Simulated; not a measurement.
# The cost of calculations on BGeSiNH8

BGeSiNH8 (SMILES B[N]([SiH3])[GeH3]) has 12 atoms, and is taken here as neutral and with spin multiplicity 1. A run at the CCSD(T)/def2-TZVPP level (264 basis functions) finished in 3.3 min, on 4 threads of an Arm Neoverse V1.

Neighbour distances include: Ge–N 1.87 Å, Si–N 1.75 Å, B–N 1.40 Å, Ge–H 1.53 to 1.54 Å. Single points, run with an electronic-structure code. Each run used 4 threads of an Arm Neoverse V1.

| Method | Basis | Energy (hartree) | Correlation energy (hartree) | HOMO–LUMO gap (eV) | Dipole (D) | Wall time | Notes |
| --- | --- | --- | --- | --- | --- | --- | --- |
| LDA | def2-TZVPP (264 functions) | −2445.86235 | – | 5.51 | – | 1.5 s |  |
| revPBE-D4 | def2-TZVPP (264 functions) | −2450.76033 | – | 5.71 | – | 2.5 s |  |
| B97M-V | def2-TZVPP (264 functions) | −2450.53188 | – | 6.23 | – | 12 s |  |
| r²SCAN-D4 | def2-TZVPP (264 functions) | −2450.90201 | – | 6.26 | 1.27 | 6.0 s | also forces |
| CAM-B3LYP-D4 | def2-TZVPP (264 functions) | −2451.08242 | – | 10.21 | – | 4.3 s |  |
| HSE06-D4 | def2-TZVPP (264 functions) | −2450.48972 | – | 7.05 | – | 4.1 s |  |
| PBE0-D4 | def2-TZVPP (264 functions) | −2450.50205 | – | 7.83 | – | 3.7 s |  |
| PBE-QIDH | def2-TZVPP (264 functions) | −2450.07672 | – | – | – | 7.0 s | 16 frozen orbitals |
| MP2 | def2-QZVPP (513 functions) | −2449.24207 | −0.99918 | – | – | 29 s | 16 frozen orbitals |
| RPA@PBE | def2-TZVPP (264 functions) | −2449.34550 | −1.22778 | – | – | 6.5 s | 16 frozen orbitals |
| CCSD(T) | def2-TZVPP (264 functions) | −2448.96874 | −0.78167 | – | – | 3.3 min | 16 frozen orbitals |

With matching settings and hardware, PBE-QIDH/def2-TZVPP took about 4.7 times as long as LDA/def2-TZVPP, RPA@PBE/def2-TZVPP about 4.3 times and CCSD(T)/def2-TZVPP about 130 times. No ratio to LDA/def2-TZVPP is drawn for r²SCAN-D4/def2-TZVPP or MP2/def2-QZVPP, since the runs differ in settings.

The CCSD(T)/def2-TZVPP run was launched with `dft run in.yaml --threads 4 --pin off --events-out ev --progress --plain --max-ram 10444MiB`.

Each time is the wall time of a single run on a shared host, where other jobs can slow it. The program was a development build of December 2026, and later builds may differ in speed. Unless noted, its times include a search for a lower state from other starts. Results belong to these settings; their convergence is not shown here.
